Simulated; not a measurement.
# C5H3BF2O: results and run times by method

C5H3BF2O (SMILES O=C=CC#CCB(F)F) has 12 atoms, and is taken here as neutral and with spin multiplicity 1. A run at the CCSD(T)/def2-SVP level (141 basis functions) finished in 39 s, on 4 threads of an Arm Neoverse V1. Every run below took under a minute.

Neighbour distances include: C–O 1.16 Å, B–F 1.32 Å, C–C 1.22 to 1.45 Å, B–C 1.57 Å. Single points, run with an electronic-structure code. Hardware for each run: 4 threads of an Arm Neoverse V1.
- MP2 (def2-TZVPP, 321 functions; 9 frozen orbitals): 8.1 s; energy −491.33339 hartree, correlation energy −1.57227 hartree
- CCSD(T) (def2-SVP, 141 functions; 9 frozen orbitals): 39 s; energy −490.50816 hartree, correlation energy −1.33023 hartree

No cost ratio is given, since the runs differ in settings.

Another geometry was used too. Neighbour distances include: C–O 1.16 Å, B–F 1.31 to 1.32 Å, C–C 1.20 to 1.45 Å, B–C 1.58 Å. Single point, run with an electronic-structure code. Settings: def2-SVP (141 functions); no search from other starts. r²SCAN-D4 took 1.8 s on 4 threads of an Arm Neoverse V1. Result: energy −491.51058 hartree.

The CCSD(T)/def2-SVP run was launched with `dft run input.yaml --threads 4 --pin off --max-ram 7830MiB --events-out events.jsonl --progress --plain --runs-dir runs`.

Each time is the wall time of a single run on a host shared with other jobs, which makes it rough. The program was a development build of December 2026, and later builds may differ in speed. Unless noted, its times include a search for a lower state from other starts. The results hold for the settings shown, and need not be converged.
